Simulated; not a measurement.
# What PBE and CCSD(T) cost for CdHOF

CdHOF has 4 atoms, and is taken here as neutral and with spin multiplicity 1. A run at the CCSD(T)/def2-TZVPP level (132 basis functions) finished in 61 s, on 4 threads of an Intel Xeon 6975P-C (Granite Rapids). Every run below took under five minutes.

Neighbour distances: Cd–F 2.02 Å, Cd–O 1.85 Å, Cd–H 1.98 Å, O–H 0.88 Å. The geometry need not be a minimum. Single points with forces, computed with an electronic-structure code. Settings: def2-TZVPP (132 functions); core potential. Each run used 4 threads of an Intel Xeon 6975P-C (Granite Rapids).
- PBE-D4: 0.55 s; energy −343.29172 hartree, dipole 4.38 D
- r²SCAN-D4: 1.0 s; energy −343.43823 hartree, dipole 4.78 D
- HSE06-D4: 0.75 s; energy −343.26517 hartree, dipole 5.11 D
- PBE0-D4: 0.70 s; energy −343.27351 hartree, HOMO–LUMO gap 4.52 eV, dipole 5.13 D
- ωB97M-V: 1.9 s; energy −343.34678 hartree, dipole 5.35 D
- CCSD(T) (2 frozen orbitals): 61 s; energy −342.97899 hartree, correlation energy −1.21480 hartree

With matching settings and hardware, ωB97M-V took about 1.9 times as long as r²SCAN-D4, and CCSD(T) about 61 times. No ratio to r²SCAN-D4 is drawn for HSE06-D4 or PBE0-D4, because of a very short run.

The CCSD(T) run was launched with `dft run in.yaml --threads 4 --pin off --events-out ev --progress --plain --max-ram 5222MiB`.

Each time is the wall time of a single run on a shared host, where other jobs can slow it. The program was a development build of December 2026, and later builds may differ in speed. Unless noted, its times include a search for a lower state from other starts. The results hold for the settings shown, and need not be converged.
